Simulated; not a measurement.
C4H4BClF2 at 3 levels of theory: results, times and hardware

C4H4BClF2 (SMILES FB(F)C(Cl)=C1CC1) has 12 atoms, and is taken here as neutral and with spin multiplicity 1. A run at the CCSD(T)/def2-SVP level (136 basis functions) finished in 23 s, on 4 threads of an Arm Neoverse V2.

Neighbour distances include: C–Cl 1.76 Å, B–F 1.32 to 1.33 Å, C–C 1.33 to 1.53 Å, B–C 1.55 Å. Single points, run with an electronic-structure code. Each run used 4 threads of an Arm Neoverse V2.

Method   Basis                       Energy (hartree)  Correlation energy (hartree)  Wall time  Notes
MP2      def2-TZVPP (315 functions)  −838.51160        −1.41089                      6.6 s      12 frozen orbitals
CCSD(T)  def2-SVP (136 functions)    −837.68336        −1.18778                      23 s       12 frozen orbitals

No cost ratio is given, since the runs differ in settings.

Another geometry was used too. Neighbour distances include: C–Cl 1.76 Å, B–F 1.31 to 1.32 Å, C–C 1.32 to 1.51 Å, B–C 1.55 Å. Single point, run with an electronic-structure code. Settings: def2-SVP (136 functions); no search from other starts. r²SCAN-D4 took 1.8 s on 4 threads of an Arm Neoverse V2. Result: energy −838.98882 hartree.

The CCSD(T)/def2-SVP run was launched with:
    dft run input.yaml --threads 4 --pin off --max-ram 7830MiB --events-out events.jsonl --progress --plain --runs-dir runs

Times are wall-clock times, each measured once on a host shared with other jobs, which makes it rough. The times of the program are those of a development build of December 2026. Unless noted, its times include a search for a lower state from other starts. The results hold for the settings shown, and need not be converged.
